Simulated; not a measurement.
How long does r²SCAN take for AlB2H4F?

AlB2H4F (SMILES [BH2][Al]([BH2])[F]) has 8 atoms, and is taken here as neutral and with spin multiplicity 1. A run at the r²SCAN-D4/def2-SVP level (80 basis functions) finished in 0.73 s, on 2 threads of an Intel Xeon Platinum 8488C (Sapphire Rapids).

Neighbour distances: Al–F 1.68 Å, Al–B 2.09 Å, B–H 1.18 Å. Single points, run with an electronic-structure code. Each run used 2 threads of an Intel Xeon Platinum 8488C (Sapphire Rapids).

Method     Basis                    Energy (hartree)  Wall time  Notes
r²SCAN-D4  def2-SVP (80 functions)  −394.03297        0.73 s     no search from other starts
HF         STO-3G (28 functions)    −388.08476        0.10 s

No ratio is drawn from the two times, since the runs differ in settings.

The r²SCAN-D4/def2-SVP run was launched with:
    dft run input.yaml --threads 2 --pin off --max-ram 4350MiB --events-out events.jsonl --progress --plain --runs-dir runs

Times are wall-clock times, each measured once on a shared host, where other jobs can slow it. The program was a development build of December 2026, and later builds may differ in speed. Unless noted, its times include a search for a lower state from other starts. Results belong to these settings; their convergence is not shown here.
